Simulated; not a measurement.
# The cost of calculations on KBiS2

The system is a crystal of composition KBiS2. A run at the HSE06 level (4 atoms, 4×4×4 k mesh) needed 68 s, on 2 threads of an Arm Neoverse V2.

Cell: 4 atoms, space group P4/mmm, edges of 4.227, 4.227 and 5.763 Å, angles of 90°, 25.75 Å³ per atom. Single points with forces, stress and bands on a path, run with an electronic-structure code. Settings: no spin polarisation. Each run used 2 threads of an Arm Neoverse V2.
- PBE (plane waves to 420 eV with PAW; 6×6×4 mesh): 3.9 s; no gap, pressure 1.1 GPa
- r²SCAN (plane waves to 500 eV with PAW; 6×6×4 mesh): 6.1 s; no gap, pressure 0.0 GPa
- HSE06 (plane waves to 420 eV with PAW; 4×4×4 mesh): 68 s; gap 0.17 eV, pressure −0.5 GPa

No ratio to PBE is drawn for r²SCAN or HSE06, since the runs differ in settings.

The starting cell is the same as above. Relaxation of cell and atoms, run with an electronic-structure code. Settings: plane waves to 420 eV with PAW; a 4×4×4 k mesh; no spin polarisation. HSE06 took 1.7 min on 2 threads of an Arm Neoverse V2. Result: relaxed volume 25.55 Å³/atom, gap 0.15 eV.

Starting cell: 4 atoms, space group P4/mmm, edges of 4.258, 4.258 and 5.799 Å, angles of 90°, 26.29 Å³ per atom. Relaxations of cell and atoms, computed with an electronic-structure code. Settings: a 6×6×4 k mesh; no spin polarisation. Hardware for each run: 2 threads of an Arm Neoverse V2.
- LDA (plane waves to 420 eV with PAW): 8.7 s; relaxed volume 24.23 Å³/atom, no gap
- r²SCAN (plane waves to 500 eV with PAW): 16 s; relaxed volume 25.75 Å³/atom, no gap

No cost ratio is given, since the runs differ in settings.

The HSE06 (single point) run was launched with `dft run input.yaml --threads 2 --pin off --max-ram 2211MiB --backend cpu --events-out ev --progress --plain --runs-dir out`.

Each time is the wall time of a single run on a host shared with other jobs, which makes it rough. The program was a development build of December 2026, and later builds may differ in speed. Gaps are read on the k mesh, which can miss the band edges. The results hold for the settings shown, and need not be converged.
